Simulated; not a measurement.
The cost of calculations on LiSiOF

LiSiOF (SMILES [Li][O][Si]F) has 4 atoms, and is taken here as neutral and with spin multiplicity 1. A run at the CCSD(T)/def2-TZVPP level (123 basis functions) finished in 17 s, on 1 thread of an Intel Xeon at 2.5 GHz (Skylake/Cascade Lake). Every run below took under a minute.

Neighbour distances: Si–F 1.68 Å, Si–O 1.63 Å, Li–O 1.64 Å. Single points, run with an electronic-structure code. Each run used 1 thread of an Intel Xeon at 2.5 GHz (Skylake/Cascade Lake).

Method   Basis                       Energy (hartree)  Correlation energy (hartree)  HOMO–LUMO gap (eV)  Dipole (D)  Wall time  Notes
PBE0     def2-TZVPD (140 functions)  −471.98730        –                             4.67                8.18        6.9 s      also forces
CCSD(T)  def2-TZVPP (123 functions)  −471.56944        −0.66319                      –                   –           17 s       7 frozen orbitals

No cost ratio is given, since the runs differ in settings.

The CCSD(T)/def2-TZVPP run was launched with:
    dft run input.yaml --threads 1 --pin off --max-ram 2610MiB --events-out events.jsonl --progress --plain --runs-dir runs

Each time is the wall time of a single run on a host shared with other jobs, which makes it rough. The times of the program are those of a development build of December 2026. Unless noted, its times include a search for a lower state from other starts. The results hold for the settings shown, and need not be converged.
